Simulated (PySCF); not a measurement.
The cost of calculations on CH8F2Si3

CH8F2Si3 (SMILES F[SiH](F)C[SiH2][SiH3]) has 14 atoms, and is taken here as neutral and with spin multiplicity 1. An NMR calculation at the PBE0/pcSseg-1 level (163 basis functions) took 19 s in PySCF, on 1 thread of an Arm Neoverse V2. Every run below took under a minute.

Neighbour distances include: Si–Si 2.31 Å, Si–F 1.60 Å, Si–C 1.88 to 1.91 Å, Si–H 1.44 to 1.47 Å. NMR calculation, computed with PySCF 2.14.0 (with in-house routines). Settings: pcSseg-1 (163 functions); density fitting; continuum solvent, dichloromethane. CAM-B3LYP took 16 s on 1 thread of an AMD EPYC 9R45 (Zen 5). Result: mean C shielding 189.1 ppm, mean H shielding 28.84 ppm, HOMO–LUMO gap 10.76 eV.

Another geometry was used too. Neighbour distances include: Si–Si 2.31 Å, Si–F 1.60 Å, Si–C 1.88 to 1.92 Å, Si–H 1.44 to 1.48 Å. NMR calculation with field gradients, run with PySCF 2.14.0 (with in-house routines). Settings: pcSseg-1 (163 functions); density fitting. PBE0 took 19 s on 1 thread of an Arm Neoverse V2. Result: mean C shielding 190.2 ppm, mean H shielding 28.63 ppm, HOMO–LUMO gap 8.51 eV.

Times are wall-clock times, each measured once on a host shared with other jobs, which makes it rough. Results belong to these settings; their convergence is not shown here.
